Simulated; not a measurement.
# How long does CCSD(T) take for Ge2Si8H16?

Ge2Si8H16 has 26 atoms, and is taken here as neutral and with spin multiplicity 1. A run at the CCSD(T)/def2-TZVPP level needed 8.9 min, on one NVIDIA H100 GPU and 4 threads of an AMD EPYC 7R13 (Zen 3). Every run below took under ten minutes.

Neighbour distances include: Ge–Ge 2.46 Å, Ge–Si 2.37 to 2.39 Å, Si–Si 2.35 Å, Ge–H 1.54 Å. Single points, run with an electronic-structure code. Settings: def2-TZVPP. Each one ran with one NVIDIA H100 GPU and 4 threads of an AMD EPYC 7R13 (Zen 3).

| Method | Energy (hartree) | Dipole (D) | Wall time | Notes |
| --- | --- | --- | --- | --- |
| LDA | −6464.07866 | 0.17 | 4.7 s | also forces |
| PBE-D4 | −6477.95495 | 0.19 | 4.3 s | also forces |
| B97M-V | −6478.39526 | 0.23 | 6.5 s | also forces |
| r²SCAN-D4 | −6479.54081 | 0.15 | 4.7 s | also forces |
| B3LYP-D4 | −6480.07240 | 0.14 | 5.7 s | also forces |
| PBE0-D4 | −6478.30167 | 0.18 | 5.0 s | also forces |
| ωB97M-V | −6479.30759 | 0.17 | 10 s | also forces |
| B2PLYP | −6478.01532 | – | 8.1 s |  |
| MP2 | −6473.16245 | – | 4.3 s |  |
| CCSD(T) | −6473.37190 | – | 8.9 min |  |

No ratio to PBE-D4 is drawn for the higher levels, because of different settings or a GPU on a shared host.

Each time is the wall time of a single run on a shared host, where other jobs can slow it. Other jobs may have used the GPU too. The program was a development build of December 2026, and later builds may differ in speed. Unless noted, its times include a search for a lower state from other starts. The results hold for the settings shown, and need not be converged.
